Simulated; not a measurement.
Timings for C2H3O: HF and r²SCAN

C2H3O (SMILES C#C.[OH-]) has 6 atoms, and is taken here with a charge of −1 and with spin multiplicity 1. A run at the r²SCAN-D4/def2-SVPD level (87 basis functions) finished in 0.79 s, on 2 threads of an Intel Xeon Platinum 8259CL (Cascade Lake). Every run below took under ten seconds.

Neighbour distances: C–C 1.20 Å, O–H 0.97 Å, C–H 1.06 to 1.20 Å. No bond of normal length joins C2H2 and HO, which come within 1.44 Å. Single points, computed with an electronic-structure code. Each one ran with 2 threads of an Intel Xeon Platinum 8259CL (Cascade Lake).

Method     Basis                     Energy (hartree)  Wall time  Notes
r²SCAN-D4  def2-SVPD (87 functions)  −152.96204        0.79 s     no search from other starts
HF         STO-3G (18 functions)     −150.01982        0.08 s

No ratio is drawn from the two times, since the runs differ in settings.

The r²SCAN-D4/def2-SVPD run was launched with:
    dft run input.yaml --threads 2 --pin off --max-ram 4350MiB --events-out events.jsonl --progress --plain --runs-dir runs

Each time is the wall time of a single run on a shared host, where other jobs can slow it. The program was a development build of December 2026, and later builds may differ in speed. Unless noted, its times include a search for a lower state from other starts. The results hold for the settings shown, and need not be converged.
